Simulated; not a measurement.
What B3LYP and B2PLYP cost for C9H17HfNO

C9H17HfNO has 29 atoms, and is taken here as neutral and with spin multiplicity 3, which need not be its ground state. A run at the B2PLYP/def2-mTZVPP level (340 basis functions) finished in 21 s, on one NVIDIA H100 GPU and 11 threads of an AMD EPYC 7R13 (Zen 3).

Neighbour distances include: Hf–O 1.93 Å, Hf–N 2.05 Å, Hf–C 2.25 to 2.92 Å, C–O 1.38 Å. Single point with forces, run with an electronic-structure code. Settings: def2-mTZVPP (340 functions); unrestricted; no search from other starts; core potential. B2PLYP (11 frozen orbitals) took 21 s on one NVIDIA H100 GPU and 11 threads of an AMD EPYC 7R13 (Zen 3). Result: energy −530.62904 hartree.

Another geometry was used too. Neighbour distances include: Hf–O 1.77 Å, Hf–N 1.88 Å, Hf–C 2.07 to 3.03 Å, C–O 1.27 Å. The geometry need not be a minimum. Single point, computed with an electronic-structure code. Settings: ANO-RCC-VTZP (672 functions); unrestricted. B3LYP took 34 s on one NVIDIA H100 GPU and 11 threads of an AMD EPYC 7R13 (Zen 3). Result: energy −15561.86167 hartree.

The B2PLYP/def2-mTZVPP run was launched with:
    dft run in.yaml --threads 11 --pin off --events-out ev --progress --plain --max-ram 174080MiB --backend cuda --devices 0, --max-vram 75GiB

Times are wall-clock times, each measured once on a host shared with other jobs, which makes it rough. The times of the program are those of a development build of December 2026. Unless noted, its times include a search for a lower state from other starts. Results belong to these settings; their convergence is not shown here.
